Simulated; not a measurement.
Timings for C11H20: BLYP and ωB97X-V

C11H20 has 31 atoms, and is taken here with a charge of +1 and with spin multiplicity 2. A run at the ωB97X-V/aug-pcseg-2 level (966 basis functions) took 54 s, on one NVIDIA H100 GPU and 4 threads of an AMD EPYC 7R13 (Zen 3). Every run below took under a minute.

Neighbour distances: C–C 0.93 to 1.88 Å, C–H 0.74 to 1.33 Å. No bond of normal length joins C11H17, H, H and H, which come within 1.35 Å. The geometry need not be a minimum. Single point with forces, run with an electronic-structure code. Settings: aug-pcseg-2 (966 functions); unrestricted. ωB97X-V took 54 s on one NVIDIA H100 GPU and 4 threads of an AMD EPYC 7R13 (Zen 3). Result: energy −429.69780 hartree.

Another geometry was used too. Neighbour distances: C–C 1.32 to 1.65 Å, C–H 0.90 to 1.26 Å. The geometry need not be a minimum. Single point with forces, computed with an electronic-structure code. Settings: pcseg-2 (610 functions); unrestricted. BLYP-D4 took 16 s on one NVIDIA H100 GPU and 4 threads of an AMD EPYC 7R13 (Zen 3). Result: energy −430.63271 hartree.

The ωB97X-V/aug-pcseg-2 run was launched with:
    dft run in.yaml --threads 4 --pin off --events-out ev --progress --plain --max-ram 46080MiB --backend cuda --devices 0, --max-vram 37GiB

Times are wall-clock times, each measured once on a shared host, where other jobs can slow it. Other jobs may have used the GPU too. The times of the program are those of a development build of December 2026. Unless noted, its times include a search for a lower state from other starts. Results belong to these settings; their convergence is not shown here.
